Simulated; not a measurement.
# Zr3O: results and run times by method

The system is a crystal of composition Zr3O. A relaxation of cell and atoms at the r²SCAN level (8 atoms, 3×3×4 k mesh) took 97 s, on 1 thread of an Arm Neoverse V1.

Starting cell: 8 atoms, space group P6_3/mmc, edges of 5.931, 5.931 and 4.760 Å, angles of 90°, 90° and 120°, 18.13 Å³ per atom. Relaxations of cell and atoms, run with an electronic-structure code. Settings: a 3×3×4 k mesh; no spin polarisation.

| Method | Basis | Relaxed volume (Å³/atom) | Gap (eV) | Wall time | Hardware |
| --- | --- | --- | --- | --- | --- |
| PBE | PAW, 420 eV | 18.33 | none | 25 s | 1 thread, Arm Neoverse V2 |
| r²SCAN | PAW, 500 eV | 17.90 | none | 97 s | 1 thread, Arm Neoverse V1 |

No ratio is drawn from the two times, since the runs differ in hardware and settings.

The r²SCAN run was launched with `dft run input.yaml --threads 1 --pin off --max-ram 3072MiB --backend cpu --events-out ev --progress --plain --runs-dir out`.

Each time is the wall time of a single run on a shared host, where other jobs can slow it. The times of the program are those of a development build of December 2026. Results belong to these settings; their convergence is not shown here.
